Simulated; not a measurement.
# The cost of calculations on CClCuO

CClCuO has 4 atoms, and is taken here with a charge of +1 and with spin multiplicity 2. A run at the CCSD(T)/def2-TZVPP level (168 basis functions) finished in 2.2 min, on 4 threads of an Arm Neoverse V2, building on an earlier run. Every run below took under five minutes.

Neighbour distances: Cu–Cl 2.06 Å, Cu–C 1.77 Å, C–O 1.13 Å. Single points, run with an electronic-structure code. Settings: unrestricted; no search from other starts; started from an earlier run. Each one ran with 4 threads of an Arm Neoverse V2.
- PBE-D4 (def2-TZVP, 144 functions): 7.5 s; energy −2213.27756 hartree
- r²SCAN-D4 (def2-TZVP, 144 functions): 65 s; energy −2213.72484 hartree
- PBE0-D4 (def2-TZVP, 144 functions): 12 s; energy −2213.29359 hartree
- CCSD(T) (def2-TZVPP, 168 functions; 16 frozen orbitals): 2.2 min; energy −2211.99897 hartree, correlation energy −1.04074 hartree

No ratio to PBE-D4/def2-TZVP is drawn for r²SCAN-D4/def2-TZVP, PBE0-D4/def2-TZVP or CCSD(T)/def2-TZVPP, because of different settings or a start from an earlier run.

The CCSD(T)/def2-TZVPP run was launched with `dft run in.yaml --threads 4 --pin off --events-out ev --progress --plain --max-ram 3916MiB`.

Times are wall-clock times, each measured once on a host shared with other jobs, which makes it rough. The times of the program are those of a development build of December 2026. Results belong to these settings; their convergence is not shown here.
